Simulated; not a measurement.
# How long does CCSD(T) take for C2H5FGeO?

C2H5FGeO (SMILES OC(F)=[CH][GeH3]) has 10 atoms, and is taken here as neutral and with spin multiplicity 1. A run at the CCSD(T)/def2-TZVPP level (242 basis functions) needed 6.4 min, on 4 threads of an Arm Neoverse N1. Every run below took under ten minutes.

Neighbour distances include: Ge–C 1.93 Å, C–F 1.34 Å, C–O 1.33 Å, C–C 1.32 Å. Single points, run with an electronic-structure code. Each one ran with 4 threads of an Arm Neoverse N1.

| Method | Basis | Energy (hartree) | Correlation energy (hartree) | HOMO–LUMO gap (eV) | Dipole (D) | Wall time | Notes |
| --- | --- | --- | --- | --- | --- | --- | --- |
| LDA | def2-TZVPP (242 functions) | −2326.30895 | – | 5.15 | – | 2.2 s |  |
| revPBE-D4 | def2-TZVPP (242 functions) | −2331.14872 | – | 5.25 | – | 3.5 s |  |
| B97M-V | def2-TZVPP (242 functions) | −2330.92671 | – | 5.79 | – | 14 s |  |
| r²SCAN-D4 | def2-TZVPP (242 functions) | −2331.23817 | – | 5.68 | 1.61 | 9.0 s | also forces |
| HSE06-D4 | def2-TZVPP (242 functions) | −2330.83065 | – | 6.61 | – | 5.5 s |  |
| PBE0-D4 | def2-TZVPP (242 functions) | −2330.84244 | – | 7.40 | – | 5.5 s |  |
| ωB97X-V | def2-TZVPP (242 functions) | −2331.09688 | – | 11.90 | – | 13 s |  |
| PBE-QIDH | def2-TZVPP (242 functions) | −2330.47352 | – | – | – | 11 s | 13 frozen orbitals |
| MP2 | def2-QZVPP (467 functions) | −2329.83898 | −1.39260 | – | – | 40 s | 13 frozen orbitals |
| RPA@PBE | def2-TZVPP (242 functions) | −2329.98314 | −1.66597 | – | – | 9.5 s | 13 frozen orbitals |
| CCSD(T) | def2-TZVPP (242 functions) | −2329.52264 | −1.12954 | – | – | 6.4 min | 13 frozen orbitals |

On like hardware and at like settings, PBE-QIDH/def2-TZVPP took about 4.9 times as long as LDA/def2-TZVPP, RPA@PBE/def2-TZVPP about 4.4 times and CCSD(T)/def2-TZVPP about 180 times. No ratio to LDA/def2-TZVPP is drawn for r²SCAN-D4/def2-TZVPP or MP2/def2-QZVPP, since the runs differ in settings.

The CCSD(T)/def2-TZVPP run was launched with `dft run in.yaml --threads 4 --pin off --events-out ev --progress --plain --max-ram 10444MiB`.

Each time is the wall time of a single run on a host shared with other jobs, which makes it rough. The program was a development build of December 2026, and later builds may differ in speed. Unless noted, its times include a search for a lower state from other starts. The results hold for the settings shown, and need not be converged.
